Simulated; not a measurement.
The cost of calculations on AsO

AsO has 2 atoms, and is taken here with a charge of +1 and with spin multiplicity 3, which need not be its ground state. A run at the CCSD(T)/cc-pVDZ level (41 basis functions) finished in 15 s, on 1 thread of an Arm Neoverse V1.

Neighbour distances: As–O 1.56 Å. Single points, run with an electronic-structure code. Settings: cc-pVDZ (41 functions); unrestricted. Each one ran with 1 thread of an Arm Neoverse V1.

Method   Energy (hartree)  Correlation energy (hartree)  Wall time  Notes
PBE      −2310.14749       –                             7.0 s
revPBE   −2310.36309       –                             7.0 s
r²SCAN   −2310.51214       –                             11 s       also forces
HF       −2308.60368       –                             2.4 s
B3LYP    −2310.60038       –                             3.7 s
PBE0     −2310.21062       –                             4.3 s      also forces
ωB97M-V  −2310.42367       –                             19 s       also forces
B2PLYP   −2310.08652       –                             6.5 s      15 frozen orbitals
MP2      −2308.81760       −0.21392                      3.5 s      10 frozen orbitals
RPA@PBE  −2308.93302       −0.37625                      10 s       15 frozen orbitals
CCSD(T)  −2308.83493       −0.23125                      15 s       15 frozen orbitals; also forces

No ratio to PBE is drawn for the higher levels, because of different settings or searches for a lower state.

The CCSD(T) run was launched with:
    dft run in.yaml --threads 1 --pin off --events-out ev --progress --plain --max-ram 2393MiB

Times are wall-clock times, each measured once on a host shared with other jobs, which makes it rough. The times of the program are those of a development build of December 2026. Unless noted, its times include a search for a lower state from other starts. The results hold for the settings shown, and need not be converged.
